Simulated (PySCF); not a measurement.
# What RPA@PBE and G₀W₀@PBE0 cost for CuH2OBr

The system is CuH2OBr in a periodic box. A run at the G₀W₀@PBE0 level (5 atoms, 1×1×1 k mesh) finished in 21 s in PySCF, on 2 threads of an Intel Xeon at 2.7 GHz, building on an earlier run.

Cell: 5 atoms, edges of 13.000, 12.000 and 12.000 Å, angles of 90°. Single points, run with PySCF 2.14.0. Settings: Gaussian basis def2-svp (all-electron); a 1×1×1 k mesh; no spin polarisation; integrals read from an earlier run. Each run used 2 threads of an Intel Xeon at 2.7 GHz.

| Method | Gap (eV) | Correlation energy (eV/atom) | Wall time | Notes |
| --- | --- | --- | --- | --- |
| RPA@PBE | – | −5.976 | 35 s | 15 frozen bands; time includes a second solve with a finite-size correction |
| G₀W₀@PBE0 | 8.11 | – | 21 s | 15 frozen bands |

No cost ratio is given, because of a start from an earlier run. The 8.11 eV of G₀W₀@PBE0 is a quasiparticle gap; its starting point has 5.10 eV.

The G₀W₀@PBE0 run was launched with `OMP_NUM_THREADS=2 python -u run.py > log`.

Times are wall-clock times, each measured once on a host shared with other jobs, which makes it rough. Gaps lie between the cell's highest filled and lowest empty level on the k mesh. Results belong to these settings; their convergence is not shown here.
